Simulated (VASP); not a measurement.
# CaMg: results and run times by method

The system is a crystal of composition CaMg. A relaxation of cell and atoms at the r²SCAN level (2 atoms, 6×6×6 k mesh) needed 13 min in VASP, with 1 MPI rank on an Intel Xeon Platinum 8259CL (Cascade Lake).

Starting cell: 2 atoms, space group F-43m, edges of 4.872 Å, angles of 60°, 40.89 Å³ per atom. Relaxations of cell and atoms, computed with VASP 6.6.1. Settings: a 6×6×6 k mesh; no spin polarisation.
- PBEsol (plane waves to 600 eV with PAW (Ca_sv, Mg)): 59 s with 1 MPI rank on an AMD EPYC (Zen 5); relaxed volume 50.15 Å³/atom, no gap
- r²SCAN (plane waves to 660 eV with PAW (Ca_sv, Mg)): 13 min with 1 MPI rank on an Intel Xeon Platinum 8259CL (Cascade Lake); relaxed volume 52.63 Å³/atom, no gap

No ratio is drawn from the two times, since the runs differ in hardware and settings. The time of r²SCAN includes a first relaxation with PBE, which took 1.7 min.

Each step of the r²SCAN run was launched with `mpirun -np 1 vasp_std > vasp.out`.

Each time is the wall time of a single run on a shared host, where other jobs can slow it. The results hold for the settings shown, and need not be converged.
